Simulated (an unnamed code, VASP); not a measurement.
# What r²SCAN cost for Li3LaBi2

The system is a crystal of composition Li3LaBi2. A relaxation of cell and atoms at the r²SCAN+rVV10 level (6 atoms, 6×6×2 k mesh) needed 2.5 min in the unnamed code, on 2 threads of an Intel Xeon at 2.5 GHz (Skylake/Cascade Lake).

Starting cell: 6 atoms, space group P4/mmm, edges of 3.686, 3.686 and 10.781 Å, angles of 90°, 24.42 Å³ per atom. Relaxation of cell and atoms, run with the unnamed code. Settings: plane waves to 500 eV with PAW; a 6×6×2 k mesh; no spin polarisation. r²SCAN+rVV10 took 2.5 min on 2 threads of an Intel Xeon at 2.5 GHz (Skylake/Cascade Lake). Result: relaxed volume 25.51 Å³/atom, no gap.

Starting cell: 6 atoms, space group P4/mmm, edges of 3.639, 3.639 and 11.152 Å, angles of 90°, 24.61 Å³ per atom. Relaxation of cell and atoms, run with VASP 6.6.1. Settings: plane waves to 750 eV with PAW (Bi_d, La, Li_sv); a 6×6×2 k mesh; no spin polarisation; PBEsol. Result: relaxed volume 24.37 Å³/atom, no gap.

The r²SCAN+rVV10 run was launched with `dft run input.yaml --threads 2 --pin off --max-ram 2211MiB --backend cpu --events-out ev --progress --plain --runs-dir out`.

Times are wall-clock times, each measured once on a host shared with other jobs, which makes it rough. The times of the unnamed code are those of a development build of December 2026. Results belong to these settings; their convergence is not shown here.
